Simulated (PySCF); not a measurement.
C5H6ClFO2 at 2 levels of theory: results, times and hardware

C5H6ClFO2 (SMILES CC(=O)C=C(Cl)OCF) has 15 atoms, and is taken here as neutral and with spin multiplicity 1. An NMR calculation at the PBE0/pcSseg-1 level (190 basis functions) needed 41 s in PySCF, on 1 thread of an Arm Neoverse V1.

Neighbour distances include: C–Cl 1.71 Å, C–F 1.37 Å, C–O 1.21 to 1.38 Å, C–C 1.34 to 1.51 Å. NMR calculation with field gradients and fields on a grid, computed with PySCF 2.14.0 (with in-house routines). Settings: pcSseg-1 (190 functions); density fitting. PBE0 took 41 s on 1 thread of an Arm Neoverse V1. Result: mean C shielding 66.0 ppm, mean H shielding 27.49 ppm, HOMO–LUMO gap 5.64 eV.

The geometry is the same as above. TDDFT calculation with polarisability, run with PySCF 2.14.0 (with in-house routines). Settings: def2-SVPD (244 functions); density fitting. KT2 (3 singlets and 5 triplets) took 62 s on 1 thread of an Arm Neoverse V1. Result: lowest singlet excitation 3.35 eV, HOMO–LUMO gap 3.26 eV.

Times are wall-clock times, each measured once on a host shared with other jobs, which makes it rough. Results belong to these settings; their convergence is not shown here.
